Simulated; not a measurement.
# What HF and r²SCAN cost for C3H6ClGaO

C3H6ClGaO has 12 atoms, and is taken here as neutral and with spin multiplicity 1. A run at the r²SCAN-D4/def2-SVP level (136 basis functions) needed 1.9 s, on 2 threads of an Intel Xeon 6975P-C (Granite Rapids). Every run below took under ten seconds.

Neighbour distances include: Ga–Cl 2.44 Å, Ga–C 2.04 to 2.08 Å, C–Cl 1.83 Å, C–O 1.21 Å. Single points, computed with an electronic-structure code. Each one ran with 2 threads of an Intel Xeon 6975P-C (Granite Rapids).
- r²SCAN-D4 (def2-SVP, 136 functions; no search from other starts): 1.9 s; energy −2577.48859 hartree, HOMO–LUMO gap 2.87 eV
- HF (STO-3G, 53 functions): 0.42 s; energy −2544.96209 hartree

No cost ratio is given, since the runs differ in settings.

The r²SCAN-D4/def2-SVP run was launched with `dft run input.yaml --threads 2 --pin off --max-ram 5220MiB --events-out events.jsonl --progress --plain --runs-dir runs`.

Each time is the wall time of a single run on a host shared with other jobs, which makes it rough. The program was a development build of December 2026, and later builds may differ in speed. Unless noted, its times include a search for a lower state from other starts. Results belong to these settings; their convergence is not shown here.
